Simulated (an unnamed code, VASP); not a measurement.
# The cost of calculations on Pb4SnS5

The system is a crystal of composition Pb4SnS5. A relaxation of cell and atoms at the r²SCAN+rVV10 level (10 atoms, 6×6×6 k mesh) needed 47 s in the unnamed code, on 4 threads of an Intel Xeon 6975P-C (Granite Rapids).

Starting cell: 10 atoms, space group I4/m, edges of 7.181 Å, angles of 99.7°, 99.7° and 131.6°, 25.25 Å³ per atom. Relaxation of cell and atoms, run with the unnamed code. Settings: plane waves to 500 eV with PAW; a 6×6×6 k mesh; no spin polarisation. r²SCAN+rVV10 took 47 s on 4 threads of an Intel Xeon 6975P-C (Granite Rapids). Result: relaxed volume 25.85 Å³/atom, gap 0.25 eV.

The cell is the same as at the start above. Single point with forces and stress, run with VASP 6.6.1. Settings: plane waves to 500 eV with PAW (Pb_d, S, Sn_d); a 4×4×4 k mesh; no spin polarisation; PBEsol, with 1 MPI rank on an Intel Xeon. Result: gap 0.10 eV, pressure 0.0 GPa, largest force 0.006 eV/Å.

The r²SCAN+rVV10 run was launched with `dft run input.yaml --threads 4 --pin off --max-ram 4608MiB --backend cpu --events-out ev --progress --plain --runs-dir out`.

Each time is the wall time of a single run on a host shared with other jobs, which makes it rough. The times of the unnamed code are those of a development build of December 2026. Gaps are read on the k mesh, which can miss the band edges. Results belong to these settings; their convergence is not shown here.
